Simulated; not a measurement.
# What r²SCAN and CCSD(T) cost for C5H3NO2S

C5H3NO2S (SMILES N#CC=CC(=S)OC=O) has 12 atoms, and is taken here as neutral and with spin multiplicity 1. A run at the CCSD(T)/def2-SVP level (145 basis functions) finished in 43 s, on 4 threads of an Arm Neoverse V1. Every run below took under a minute.

Neighbour distances include: C–S 1.63 Å, C–O 1.19 to 1.38 Å, C–N 1.16 Å, C–C 1.35 to 1.47 Å. Single points, run with an electronic-structure code. Each run used 4 threads of an Arm Neoverse V1.

| Method | Basis | Energy (hartree) | Correlation energy (hartree) | Wall time | Notes |
| --- | --- | --- | --- | --- | --- |
| MP2 | def2-TZVPP (332 functions) | −794.48620 | −1.58499 | 12 s | 13 frozen orbitals |
| CCSD(T) | def2-SVP (145 functions) | −793.67451 | −1.37312 | 43 s | 13 frozen orbitals |

No ratio is drawn from the two times, since the runs differ in settings.

Another geometry was used too. Neighbour distances include: C–S 1.63 Å, C–O 1.19 to 1.38 Å, C–N 1.15 Å, C–C 1.35 to 1.43 Å. Single point, computed with an electronic-structure code. Settings: def2-SVP (145 functions); no search from other starts. r²SCAN-D4 took 2.1 s on 4 threads of an Arm Neoverse V1. Result: energy −795.00579 hartree.

The CCSD(T)/def2-SVP run was launched with `dft run input.yaml --threads 4 --pin off --max-ram 7830MiB --events-out events.jsonl --progress --plain --runs-dir runs`.

Each time is the wall time of a single run on a host shared with other jobs, which makes it rough. The program was a development build of December 2026, and later builds may differ in speed. Unless noted, its times include a search for a lower state from other starts. Results belong to these settings; their convergence is not shown here.
